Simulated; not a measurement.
# The cost of calculations on MgSi2NH6Cl

MgSi2NH6Cl has 11 atoms, and is taken here with a charge of +1 and with spin multiplicity 2. A run at the PBE-QIDH/aug-cc-pVTZ level (384 basis functions) needed 5.4 min, on 4 threads of an Arm Neoverse V2.

Neighbour distances include: Mg–Cl 2.20 Å, Mg–Si 3.13 to 3.14 Å, Si–N 1.73 Å, Mg–N 1.92 Å. Single point, computed with an electronic-structure code. Settings: def2-TZVPD (258 functions); unrestricted. PBE0 took 62 s on 2 threads of an Intel Xeon Platinum 8375C (Ice Lake). Result: energy −1296.90600 hartree.

Another geometry was used too. Neighbour distances: Mg–Cl 2.01 Å, Si–N 1.66 to 1.79 Å, Mg–N 2.09 Å, Si–H 1.36 to 1.70 Å. The geometry need not be a minimum. Single point with forces, run with an electronic-structure code. Settings: aug-cc-pVTZ (384 functions); unrestricted. PBE-QIDH (17 frozen orbitals) took 5.4 min on 4 threads of an Arm Neoverse V2. Result: energy −1296.53960 hartree.

The PBE-QIDH/aug-cc-pVTZ run was launched with `dft run in.yaml --threads 4 --pin off --events-out ev --progress --plain --max-ram 10444MiB`.

Each time is the wall time of a single run on a host shared with other jobs, which makes it rough. The times of the program are those of a development build of December 2026. Unless noted, its times include a search for a lower state from other starts. The results hold for the settings shown, and need not be converged.
